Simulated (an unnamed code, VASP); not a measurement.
# What PBE and HSE06 cost for CaTiN2

The system is a crystal of composition CaTiN2. A run at the HSE06 level (8 atoms, 4×4×4 k mesh) finished in 2.0 min in the unnamed code, on one NVIDIA H100 GPU and 2 threads of an AMD EPYC 7R13 (Zen 3).

Cell: 8 atoms, space group I4_1/amd, edges of 5.535 Å, angles of 131.4°, 131.4° and 71.2°, 11.68 Å³ per atom. Single points with forces and stress, run with the unnamed code. Settings: no spin polarisation.
- PBE (plane waves to 420 eV with PAW; 8×8×8 mesh; also bands on a path and fields on a grid): 10 s on 2 threads of an AMD EPYC 7R13 (Zen 3); no gap, pressure 2.3 GPa, largest force 0.124 eV/Å
- r²SCAN (plane waves to 500 eV with PAW; 6×6×6 mesh): 8.6 s on 2 threads of an Arm Neoverse V2; no gap, pressure 0.0 GPa, largest force 0.001 eV/Å
- HSE06 (plane waves to 420 eV with PAW; 4×4×4 mesh; also bands on a path and fields on a grid): 2.0 min on one NVIDIA H100 GPU and 2 threads of an AMD EPYC 7R13 (Zen 3); gap 0.39 eV, pressure −2.1 GPa, largest force 0.263 eV/Å

No ratio to PBE is drawn for r²SCAN or HSE06, since the runs differ in hardware and settings.

Starting cell: 8 atoms, space group I4_1/amd, edges of 5.499 Å, angles of 131.5°, 131.5° and 71°, 11.41 Å³ per atom. Relaxation of cell and atoms, computed with VASP 6.6.1. Settings: plane waves to 660 eV with PAW (Ca_sv, N, Ti_sv); an 8×8×8 k mesh; no spin polarisation; r²SCAN+rVV10. Result: relaxed volume 11.68 Å³/atom, no gap.

r²SCAN+rVV10 includes a first relaxation with PBE.

Each step of the r²SCAN+rVV10 run was launched with `mpirun -np 1 vasp_std > vasp.out`.

Each time is the wall time of a single run on a shared host, where other jobs can slow it. Other jobs may have used the GPU too. The unnamed code was a development build of December 2026, and later builds may differ in speed. Gaps are read on the k mesh, which can miss the band edges. The results hold for the settings shown, and need not be converged.
